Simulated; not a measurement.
C2H7NOSi at 2 levels of theory: results, times and hardware

C2H7NOSi (SMILES CN=CO[SiH3]) has 12 atoms, and is taken here as neutral and with spin multiplicity 3, which need not be its ground state. A run at the r²SCAN-D3(BJ)/aug-pcseg-2 level (395 basis functions) needed 82 s, on 4 threads of an Arm Neoverse V2. Every run below took under five minutes.

Neighbour distances include: Si–O 1.69 Å, C–O 1.34 Å, C–N 1.26 to 1.44 Å, Si–H 1.48 Å. Single point with forces, run with an electronic-structure code. Settings: aug-pcseg-2 (395 functions); unrestricted. r²SCAN-D3(BJ) took 82 s on 4 threads of an Arm Neoverse V2. Result: energy −499.68934 hartree, dipole 1.82 D.

Another geometry was used too. Neighbour distances include: Si–O 1.98 Å, C–O 1.24 Å, C–N 1.25 Å, Si–H 1.27 to 1.57 Å. No bond of normal length joins CH2N, CH4OSi and H, which come within 1.41 Å. The geometry need not be a minimum. Single point with forces, run with an electronic-structure code. Settings: STO-3G (36 functions); unrestricted. ωB97X-V took 4.5 s on 4 threads of an Arm Neoverse V2. Result: energy −493.30969 hartree, dipole 2.40 D.

The r²SCAN-D3(BJ)/aug-pcseg-2 run was launched with:
    dft run in.yaml --threads 4 --pin off --events-out ev --progress --plain --max-ram 10444MiB

Times are wall-clock times, each measured once on a host shared with other jobs, which makes it rough. The times of the program are those of a development build of December 2026. Unless noted, its times include a search for a lower state from other starts. The results hold for the settings shown, and need not be converged.
